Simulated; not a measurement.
# What r²SCAN and PBE0 cost for C2H6O3

C2H6O3 (SMILES CC(O)(O)O) has 11 atoms, and is taken here as neutral and with spin multiplicity 3, which need not be its ground state. A run at the PBE0/def2-TZVPD level (248 basis functions) took 32 s, on 2 threads of an Arm Neoverse V2. Every run below took under a minute.

Neighbour distances: C–O 1.39 to 1.41 Å, C–C 1.52 Å, O–H 0.97 Å, C–H 1.10 Å. Single point, run with an electronic-structure code. Settings: def2-TZVPD (248 functions); unrestricted. PBE0 took 32 s on 2 threads of an Arm Neoverse V2. Result: energy −305.04717 hartree.

Another geometry was used too. Neighbour distances: C–O 1.38 to 1.41 Å, C–C 1.53 Å, O–H 0.96 to 0.97 Å, C–H 1.08 to 1.09 Å. Single point, computed with an electronic-structure code. Settings: def2-SVP (100 functions); unrestricted; no search from other starts. r²SCAN-D4 took 3.3 s on 2 threads of an Arm Neoverse V2. Result: energy −304.84263 hartree.

The PBE0/def2-TZVPD run was launched with `dft run input.yaml --threads 2 --pin off --max-ram 4350MiB --events-out events.jsonl --progress --plain --runs-dir runs`.

Each time is the wall time of a single run on a shared host, where other jobs can slow it. The times of the program are those of a development build of December 2026. Unless noted, its times include a search for a lower state from other starts. The results hold for the settings shown, and need not be converged.
